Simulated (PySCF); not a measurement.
# C2H3FSn at 6 levels of theory: results, times and hardware

C2H3FSn (SMILES C#[C][SnH2][F]) has 7 atoms, and is taken here as neutral and with spin multiplicity 1. A run at the MP2/def2-TZVP level (161 basis functions) took 2.0 min in PySCF, on 1 thread of an Intel Xeon at 2.7 GHz. Every run below took under five minutes.

Neighbour distances include: Sn–F 1.92 Å, Sn–C 2.07 Å, C–C 1.21 Å, Sn–H 1.70 Å. Single points with forces, run with PySCF 2.14.0. Settings: core potential. Hardware for each run: 1 thread of an Intel Xeon at 2.7 GHz.

| Method | Basis | Energy (hartree) | Correlation energy (hartree) | HOMO–LUMO gap (eV) | Dipole (D) | Wall time | Notes |
| --- | --- | --- | --- | --- | --- | --- | --- |
| PBE | def2-SVP (83 functions) | −391.73875 | – | 5.46 | 2.49 | 42 s |  |
| r²SCAN | def2-TZVP (161 functions) | −392.16680 | – | 5.90 | 2.70 | 2.1 min |  |
| HF | def2-SVP (83 functions) | −390.06755 | – | 13.55 | 3.20 | 8.7 s |  |
| B3LYP | def2-TZVP (161 functions) | −392.25499 | – | 6.93 | 2.75 | 97 s |  |
| PBE0 | def2-SVP (83 functions) | −391.75574 | – | 7.59 | 2.74 | 29 s |  |
| MP2 | def2-TZVP (161 functions) | −391.16637 | −0.86664 | – | – | 2.0 min | 7 frozen orbitals |

On like hardware and at like settings, PBE0/def2-SVP took about 0.69 times as long as PBE/def2-SVP. A ratio under one can come from fewer iterations or a quieter host. No ratio to PBE/def2-SVP is drawn for r²SCAN/def2-TZVP, B3LYP/def2-TZVP or MP2/def2-TZVP, since the runs differ in settings.

The MP2/def2-TZVP run was launched with `OMP_NUM_THREADS=1 python run.py`.

Times are wall-clock times, each measured once on a shared host, where other jobs can slow it. Results belong to these settings; their convergence is not shown here.
